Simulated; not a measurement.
# What PBE and CCSD(T) cost for Au2Se

Au2Se has 3 atoms, and is taken here with a charge of +1 and with spin multiplicity 4, which need not be its ground state. A run at the CCSD(T)/def2-TZVP level (128 basis functions) took 1.8 min, on 4 threads of an Intel Xeon at 2.5 GHz, building on an earlier run.

Neighbour distances: Au–Au 2.55 Å, Au–Se 2.56 Å. Single points, computed with an electronic-structure code. Settings: def2-TZVP (128 functions); unrestricted; no search from other starts; core potential; started from an earlier run. Each run used 4 threads of an Intel Xeon at 2.5 GHz.

| Method | Energy (hartree) | Correlation energy (hartree) | Wall time | Notes |
| --- | --- | --- | --- | --- |
| PBE-D4 | −2672.44628 | – | 4.3 s |  |
| revPBE-D4 | −2672.70211 | – | 6.5 s |  |
| r²SCAN-D4 | −2672.81956 | – | 8.5 s |  |
| BHLYP-D4 | −2672.42320 | – | 9.6 s |  |
| HSE06-D4 | −2672.42153 | – | 9.5 s |  |
| LC-ωPBE | −2672.38979 | – | 15 s |  |
| PBE-QIDH | −2671.71078 | – | 16 s | 9 frozen orbitals |
| RPA@PBE | −2670.50850 | −1.44036 | 10 s | 9 frozen orbitals |
| CCSD(T) | −2670.19055 | −1.03732 | 1.8 min | 9 frozen orbitals |

No ratio to PBE-D4 is drawn for the higher levels, because of different settings or a start from an earlier run.

The CCSD(T) run was launched with `dft run in.yaml --threads 4 --pin off --events-out ev --progress --plain --max-ram 3916MiB`.

Times are wall-clock times, each measured once on a host shared with other jobs, which makes it rough. The program was a development build of December 2026, and later builds may differ in speed. Results belong to these settings; their convergence is not shown here.
